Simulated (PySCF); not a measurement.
# What PBE and PBE0 cost for C7H11F3O2S

C7H11F3O2S (SMILES COC(C1CCS(=O)C1)C(F)(F)F) has 24 atoms, and is taken here as neutral and with spin multiplicity 1. An NMR calculation at the PBE0/pcSseg-1 level (283 basis functions) needed 45 s in PySCF, on 2 threads of an AMD EPYC 7B13 (Zen 3). Every run below took under five minutes.

Neighbour distances include: S–O 1.51 Å, C–S 1.83 to 1.85 Å, C–F 1.33 to 1.34 Å, C–O 1.39 to 1.40 Å. NMR calculations, run with PySCF 2.14.0 (with in-house routines). Settings: pcSseg-1 (283 functions); density fitting. Each one ran with 2 threads of an AMD EPYC 7B13 (Zen 3).
- PBE: 59 s; mean C shielding 111.9 ppm, mean H shielding 28.34 ppm, HOMO–LUMO gap 4.92 eV
- PBE0 (also field gradients): 45 s; mean C shielding 119.2 ppm, mean H shielding 28.47 ppm, HOMO–LUMO gap 7.27 eV

No cost ratio is given, since the runs differ in settings.

Each time is the wall time of a single run on a host shared with other jobs, which makes it rough. The results hold for the settings shown, and need not be converged.
